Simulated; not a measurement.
# C2H7Si: results and run times by method

C2H7Si (SMILES [CH2]C[SiH3]) has 10 atoms, and is taken here as neutral and with spin multiplicity 2. A run at the r²SCAN-D4/def2-SVP level (81 basis functions) needed 3.6 s, on 2 threads of an Intel Xeon at 2.5 GHz (Skylake/Cascade Lake). Every run below took under ten seconds.

Neighbour distances: Si–C 1.94 Å, C–C 1.45 Å, Si–H 1.46 to 1.47 Å, C–H 1.07 to 1.09 Å. Single points, run with an electronic-structure code. Settings: unrestricted. Hardware for each run: 2 threads of an Intel Xeon at 2.5 GHz (Skylake/Cascade Lake).
- r²SCAN-D4 (def2-SVP, 81 functions; no search from other starts): 3.6 s; energy −369.61741 hartree
- HF (STO-3G, 26 functions): 0.41 s; energy −364.43803 hartree

No ratio is drawn from the two times, since the runs differ in settings.

The r²SCAN-D4/def2-SVP run was launched with `dft run input.yaml --threads 2 --pin off --max-ram 4350MiB --events-out events.jsonl --progress --plain --runs-dir runs`.

Each time is the wall time of a single run on a shared host, where other jobs can slow it. The times of the program are those of a development build of December 2026. Unless noted, its times include a search for a lower state from other starts. Results belong to these settings; their convergence is not shown here.
